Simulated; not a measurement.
# What HF and r²SCAN cost for CH2MgNSi

CH2MgNSi has 6 atoms, and is taken here as neutral and with spin multiplicity 2. A run at the r²SCAN-D4/def2-SVP level (74 basis functions) needed 2.9 s, on 2 threads of an Intel Xeon at 2.7 GHz. Every run below took under ten seconds.

Neighbour distances include: Mg–Si 2.62 Å, Si–N 1.71 Å, Mg–N 2.63 Å, Mg–C 2.16 Å. Single points, computed with an electronic-structure code. Settings: unrestricted. Hardware for each run: 2 threads of an Intel Xeon at 2.7 GHz.
- r²SCAN-D4 (def2-SVP, 74 functions; no search from other starts): 2.9 s; energy −583.19778 hartree
- HF (STO-3G, 30 functions): 0.49 s; energy −574.86778 hartree

No ratio is drawn from the two times, since the runs differ in settings. ⟨S²⟩ of the unrestricted determinant reaches 1.61, against 0.75 for a pure spin state.

The r²SCAN-D4/def2-SVP run was launched with `dft run input.yaml --threads 2 --pin off --max-ram 4350MiB --events-out events.jsonl --progress --plain --runs-dir runs`.

Times are wall-clock times, each measured once on a host shared with other jobs, which makes it rough. The program was a development build of December 2026, and later builds may differ in speed. Unless noted, its times include a search for a lower state from other starts. Results belong to these settings; their convergence is not shown here.
